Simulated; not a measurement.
# Timings for CH5AlGe: r²SCAN, CCSD(T) and more

CH5AlGe has 8 atoms, and is taken here as neutral and with spin multiplicity 1. A run at the CCSD(T)/def2-TZVP level (146 basis functions) took 8.7 s, on 2 threads of an Intel Xeon 6975P-C (Granite Rapids). Every run below took under ten seconds.

Neighbour distances: Al–Ge 2.34 Å, Al–C 1.97 Å, Ge–H 1.72 Å, C–H 1.10 Å. Single points, computed with an electronic-structure code. Each run used 2 threads of an Intel Xeon 6975P-C (Granite Rapids).
- PBE0 (def2-TZVPD, 179 functions; also forces): 2.9 s; energy −2360.11587 hartree, HOMO–LUMO gap 4.57 eV, dipole 2.01 D
- CCSD(T) (def2-TZVP, 146 functions; 15 frozen orbitals): 8.7 s; energy −2358.59568 hartree, correlation energy −0.55429 hartree

No ratio is drawn from the two times, since the runs differ in settings.

Another geometry was used too. Neighbour distances: Al–Ge 2.38 Å, Al–C 2.02 Å, Ge–H 1.65 Å, C–H 1.10 Å. Single point, computed with an electronic-structure code. Settings: def2-SVP (89 functions); no search from other starts. r²SCAN-D4 took 0.91 s on 2 threads of an Intel Xeon 6975P-C (Granite Rapids). Result: energy −2360.08117 hartree, HOMO–LUMO gap 3.87 eV.

The CCSD(T)/def2-TZVP run was launched with `dft run input.yaml --threads 2 --pin off --max-ram 4350MiB --events-out events.jsonl --progress --plain --runs-dir runs`.

Each time is the wall time of a single run on a host shared with other jobs, which makes it rough. The program was a development build of December 2026, and later builds may differ in speed. Unless noted, its times include a search for a lower state from other starts. Results belong to these settings; their convergence is not shown here.
